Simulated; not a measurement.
# How long does PBE0 take for Zn8S7Cl2?

Zn8S7Cl2 has 17 atoms, and is taken here as neutral and with spin multiplicity 3, which need not be its ground state. A run at the PBE0-D4/def2-TZVP level (717 basis functions) finished in 57 s, on one NVIDIA H100 GPU and 2 threads of an AMD EPYC 7R13 (Zen 3).

Neighbour distances: Zn–Zn 2.70 to 3.04 Å, Zn–Cl 2.29 to 2.62 Å, Zn–S 2.15 to 2.67 Å. Single points, run with an electronic-structure code. Settings: def2-TZVP (717 functions); unrestricted; no search from other starts; density fitting. Each run used one NVIDIA H100 GPU and 2 threads of an AMD EPYC 7R13 (Zen 3).

| Method | Energy (hartree) | Wall time | Notes |
| --- | --- | --- | --- |
| PBE-D4 | −17940.04963 | 33 s | started from an earlier run |
| PBE0-D4 | −17940.46848 | 57 s |  |

No cost ratio is given, since the runs differ in settings.

The PBE0-D4 run was launched with `dft run in.yaml --threads 2 --pin off --events-out ev --progress --plain --max-ram 32768MiB --backend cuda --devices 0, --max-vram 18GiB`.

Each time is the wall time of a single run on a shared host, where other jobs can slow it. Other jobs may have used the GPU too. The program was a development build of December 2026, and later builds may differ in speed. Results belong to these settings; their convergence is not shown here.
